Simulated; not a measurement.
# What LDA and B3LYP cost for AlNH4F2

AlNH4F2 has 8 atoms, and is taken here as neutral and with spin multiplicity 1. A geometry optimisation at the B3LYP-D4/def2-SVP level (80 basis functions) finished in 35 s, on 1 thread of an AMD EPYC 7R43 (Zen 3). Every run below took under a minute.

Neighbour distances at the start: Al–F 1.66 Å, Al–H 1.56 Å, N–H 1.02 to 1.04 Å. No bond of normal length joins AlHF2 and NH3, which come within 1.87 Å. Geometry optimisation, computed with an electronic-structure code. Settings: def2-SVP (80 functions). B3LYP-D4 took 35 s on 1 thread of an AMD EPYC 7R43 (Zen 3). Result: energy −499.21693 hartree, dipole 6.02 D.

Neighbour distances at the start: Al–F 1.65 to 1.66 Å, Al–H 1.57 Å, N–H 1.03 to 1.04 Å. No bond of normal length joins AlHF2 and NH3, which come within 1.87 Å. Geometry optimisation, run with an electronic-structure code. Settings: def2-SVP (80 functions). LDA took 18 s on 1 thread of an Arm Neoverse V1. Result: energy −496.37562 hartree, dipole 5.84 D.

The B3LYP-D4 run was launched with `dft run input.yaml --threads 1 --pin off --max-ram 2048MiB --backend cpu --events-out ev --progress --plain --runs-dir out`.

Each time is the wall time of a single run on a host shared with other jobs, which makes it rough. The times of the program are those of a development build of December 2026. Unless noted, its times include a search for a lower state from other starts. The results hold for the settings shown, and need not be converged.
